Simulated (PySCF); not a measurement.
# Ge2NH6Cl at 2 levels of theory: results, times and hardware

Ge2NH6Cl (SMILES [Cl][GeH2][NH][GeH3]) has 10 atoms, and is taken here as neutral and with spin multiplicity 1. A TDDFT calculation at the PBE0/def2-SVPD level (171 basis functions) took 25 s in PySCF, on 1 thread of an Arm Neoverse V1.

Neighbour distances: Ge–Cl 2.10 Å, Ge–N 1.81 to 1.82 Å, Ge–H 1.49 to 1.51 Å, N–H 1.01 Å. TDDFT calculations with polarisability, run with PySCF 2.14.0 (with in-house routines). Settings: density fitting. Each one ran with 1 thread of an Arm Neoverse V1.
- KT3 (def2-SVP, 126 functions; 3 singlets and 2 triplets; Tamm–Dancoff; continuum solvent, cyclohexane): 7.7 s; lowest singlet excitation 5.86 eV, HOMO–LUMO gap 5.68 eV
- PBE0 (def2-SVPD, 171 functions; 6 singlets and 2 triplets; also fields on a grid): 25 s; lowest singlet excitation 6.07 eV, HOMO–LUMO gap 7.44 eV

No cost ratio is given, since the runs differ in settings.

Each time is the wall time of a single run on a shared host, where other jobs can slow it. Results belong to these settings; their convergence is not shown here.
